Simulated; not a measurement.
# The cost of calculations on C16H20Sn

C16H20Sn has 37 atoms, and is taken here with a charge of +1 and with spin multiplicity 2. A run at the PBE-QIDH/def2-TZVP level (666 basis functions) needed 26 s, on one NVIDIA H100 GPU and 2 threads of an AMD EPYC 7R13 (Zen 3), building on an earlier run. Every run below took under a minute.

Neighbour distances: Sn–C 2.17 to 2.19 Å, C–C 1.40 to 1.53 Å, C–H 1.10 to 1.11 Å. Single points, run with an electronic-structure code. Settings: def2-TZVP (666 functions); unrestricted; no search from other starts; density fitting; core potential. Each one ran with one NVIDIA H100 GPU and 2 threads of an AMD EPYC 7R13 (Zen 3).

| Method | Energy (hartree) | Wall time | Notes |
| --- | --- | --- | --- |
| PBE-D4 | −835.17079 | 17 s | started from an earlier run |
| PBE0-D4 | −835.23518 | 19 s |  |
| PBE-QIDH | −834.86234 | 26 s | 20 frozen orbitals; started from an earlier run |

No ratio to PBE-D4 is drawn for PBE0-D4 or PBE-QIDH, because of different settings or a start from an earlier run. A busy host probably lengthened the run of PBE0-D4.

The PBE-QIDH run was launched with `dft run in.yaml --threads 2 --pin off --events-out ev --progress --plain --max-ram 32768MiB --backend cuda --devices 0, --max-vram 18GiB`.

Each time is the wall time of a single run on a shared host, where other jobs can slow it. Other jobs may have used the GPU too. The program was a development build of December 2026, and later builds may differ in speed. Results belong to these settings; their convergence is not shown here.
